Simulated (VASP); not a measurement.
# What PBE and HSE06 cost for NiSi

The system is a crystal of composition NiSi. A run at the HSE06 level (2 atoms, 6×6×6 k mesh) needed 82 min in VASP, with 4 MPI ranks on an Intel Xeon Platinum 8375C (Ice Lake).

Cell: 2 atoms, space group R-3m, edges of 4.028 Å, angles of 38.8°, 11.55 Å³ per atom. Single points with forces and stress, run with VASP 6.6.1.

| Method | Basis | k mesh | Gap (eV) | Pressure (GPa) | Wall time | Hardware | Notes |
| --- | --- | --- | --- | --- | --- | --- | --- |
| PBE | PAW (Ni, Si), 520 eV | 18×18×18 | none | 0.1 | 3.3 min | 1 MPI rank, AMD EPYC 9R45 (Zen 5) | no spin polarisation; also fields on a grid |
| r²SCAN | PAW (Ni, Si), 660 eV | 18×18×18 | none | −6.5 | 32 min | 1 MPI rank, AMD EPYC (Zen 5) | no spin polarisation |
| HSE06 | PAW (Ni, Si), 520 eV | 6×6×6 | none | −5.6 | 82 min | 4 MPI ranks, Intel Xeon Platinum 8375C (Ice Lake) | spin-polarised; also populations |

No ratio to PBE is drawn for r²SCAN or HSE06, since the runs differ in hardware and settings. The times of r²SCAN and HSE06 include a first step with PBE, which took 6.8 min and 16 s.

Each step of the HSE06 run was launched with `mpirun -np 4 vasp_std > vasp.out`.

Each time is the wall time of a single run on a host shared with other jobs, which makes it rough. The 6×6×6 mesh is coarse, and a denser one would cost more. Some runs may not have reached the lowest state. Results belong to these settings; their convergence is not shown here.
